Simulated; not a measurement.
# How long does BHLYP take for CH9BSiSn?

CH9BSiSn (SMILES [SiH3]B[CH2][SnH3]) has 13 atoms, and is taken here as neutral and with spin multiplicity 1. A geometry optimisation at the BHLYP-D4/def2-SVP level (117 basis functions) finished in 62 s, on 2 threads of an Arm Neoverse V1. Every run below took under five minutes.

Neighbour distances at the start include: Sn–C 2.14 Å, B–Si 1.90 Å, B–C 1.56 Å, Sn–H 1.63 to 1.80 Å. Geometry optimisations, run with an electronic-structure code. Settings: def2-SVP (117 functions); core potential.

| Method | Energy (hartree) | Dipole (D) | Wall time | Hardware |
| --- | --- | --- | --- | --- |
| PBE-D4 | −571.69577 | 2.27 | 13 s | 4 threads, Intel Xeon Platinum 8488C (Sapphire Rapids) |
| BHLYP-D4 | −571.86067 | 1.91 | 62 s | 2 threads, Arm Neoverse V1 |

No ratio is drawn from the two times, since the runs differ in hardware and settings.

The BHLYP-D4 run was launched with `dft run input.yaml --threads 2 --pin off --max-ram 3072MiB --backend cpu --events-out ev --progress --plain --runs-dir out`.

Each time is the wall time of a single run on a shared host, where other jobs can slow it. The program was a development build of December 2026, and later builds may differ in speed. Unless noted, its times include a search for a lower state from other starts. The results hold for the settings shown, and need not be converged.
